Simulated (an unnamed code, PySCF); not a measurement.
# C3H8N2Si: results and run times by method

C3H8N2Si (SMILES CN(C)[SiH2]C#N) has 14 atoms, and is taken here as neutral and with spin multiplicity 1. An NMR calculation at the PBE0/pcSseg-1 level (149 basis functions) finished in 16 s in PySCF, on 1 thread of an Arm Neoverse V1.

Neighbour distances include: Si–N 1.72 Å, Si–C 1.88 Å, C–N 1.15 to 1.44 Å, Si–H 1.46 Å. NMR calculations, run with PySCF 2.14.0 (with in-house routines). Settings: pcSseg-1 (149 functions); density fitting. Each one ran with 1 thread of an Arm Neoverse V1.
- revPBE: 21 s; mean C shielding 115.1 ppm, mean H shielding 28.47 ppm, HOMO–LUMO gap 4.27 eV
- PBE0 (also field gradients): 16 s; mean C shielding 117.5 ppm, mean H shielding 28.48 ppm, HOMO–LUMO gap 6.46 eV
- ωB97X-D: 18 s; mean C shielding 117.4 ppm, mean H shielding 28.64 ppm, HOMO–LUMO gap 10.12 eV

With matching settings and hardware, ωB97X-D took about 0.83 times as long as revPBE. A ratio under one can come from fewer iterations or a quieter host. No ratio to revPBE is drawn for PBE0, since the runs differ in settings.

Neighbour distances include: Si–N 1.72 Å, Si–C 1.88 Å, C–N 1.15 to 1.44 Å, Si–H 1.46 Å. Single point, run with the unnamed code. Settings: def2-SVP (128 functions); no search from other starts. r²SCAN-D4 result: energy −517.69974 hartree.

The r²SCAN-D4/def2-SVP run was launched with `dft run input.yaml --threads 2 --pin off --max-ram 4350MiB --events-out events.jsonl --progress --plain --runs-dir runs`.

Each time is the wall time of a single run on a host shared with other jobs, which makes it rough. Results belong to these settings; their convergence is not shown here.
